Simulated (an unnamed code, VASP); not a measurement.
# SnSi3O8: results and run times by method

The system is a crystal of composition SnSi3O8. A run at the HSE06 level (12 atoms, 4×4×4 k mesh) needed 54 s in the unnamed code, on one NVIDIA H100 GPU and 2 threads of an AMD EPYC 7R13 (Zen 3).

Cell: 12 atoms, space group Cmmm, edges of 4.325, 4.325 and 5.647 Å, angles of 90°, 90° and 91.8°, 8.80 Å³ per atom. Single points with forces, stress and bands on a path, run with the unnamed code. Settings: no spin polarisation. Each one ran with one NVIDIA H100 GPU and 2 threads of an AMD EPYC 7R13 (Zen 3).

| Method | Basis | k mesh | Gap (eV) | Pressure (GPa) | Largest force (eV/Å) | Wall time |
| --- | --- | --- | --- | --- | --- | --- |
| PBE | PAW, 420 eV | 6×6×4 | 3.55 | 9.1 | 0.135 | 8.8 s |
| r²SCAN | PAW, 500 eV | 6×6×4 | 4.35 | 0.0 | 0.001 | 12 s |
| HSE06 | PAW, 420 eV | 4×4×4 | 5.52 | −1.8 | 0.086 | 54 s |
| PBE0 | PAW, 420 eV | 4×4×4 | 6.27 | −1.9 | 0.086 | 47 s |

No ratio to PBE is drawn for r²SCAN, HSE06 or PBE0, since the runs differ in settings.

The cell is the same as above. Single points with forces and stress, run with VASP 6.6.1. Settings: plane waves to 520 eV with PAW (O, Si, Sn_d); no spin polarisation.

| Method | k mesh | Gap (eV) | Pressure (GPa) | Largest force (eV/Å) | Hardware | Notes |
| --- | --- | --- | --- | --- | --- | --- |
| PBE | 6×6×4 | 3.54 | 9.4 | 0.179 | 1 MPI rank, Intel Xeon Platinum 8488C (Sapphire Rapids) |  |
| r²SCAN | 6×6×4 | 4.37 | 0.8 | 0.080 | 1 MPI rank, Intel Xeon |  |
| HSE06 | 4×4×4 | 5.50 | −1.6 | 0.079 | 1 MPI rank, Intel Xeon (Emerald Rapids) | PRECFOCK = Fast; also fields on a grid |

The gap is 0.83 eV wider with r²SCAN than with PBE.

Starting cell: 12 atoms, space group Cmmm, edges of 4.380, 4.380 and 5.697 Å, angles of 90°, 90° and 91.8°, 9.10 Å³ per atom. Relaxations of cell and atoms, computed with the unnamed code. Settings: a 6×6×4 k mesh; no spin polarisation. Each one ran with one NVIDIA H100 GPU and 2 threads of an AMD EPYC 7R13 (Zen 3).

| Method | Basis | Relaxed volume (Å³/atom) | Gap (eV) | Wall time |
| --- | --- | --- | --- | --- |
| PBEsol | PAW, 420 eV | 8.86 | 3.36 | 9.3 s |
| r²SCAN | PAW, 500 eV | 8.80 | 4.35 | 16 s |

No ratio is drawn from the two times, since the runs differ in settings.

Each step of the HSE06 (VASP) run was launched with `mpirun -np 1 vasp_std > vasp.out`.

Each time is the wall time of a single run on a shared host, where other jobs can slow it. Other jobs may have used the GPU too. The times of the unnamed code are those of a development build of December 2026. Gaps are read on the k mesh, which can miss the band edges. The results hold for the settings shown, and need not be converged.
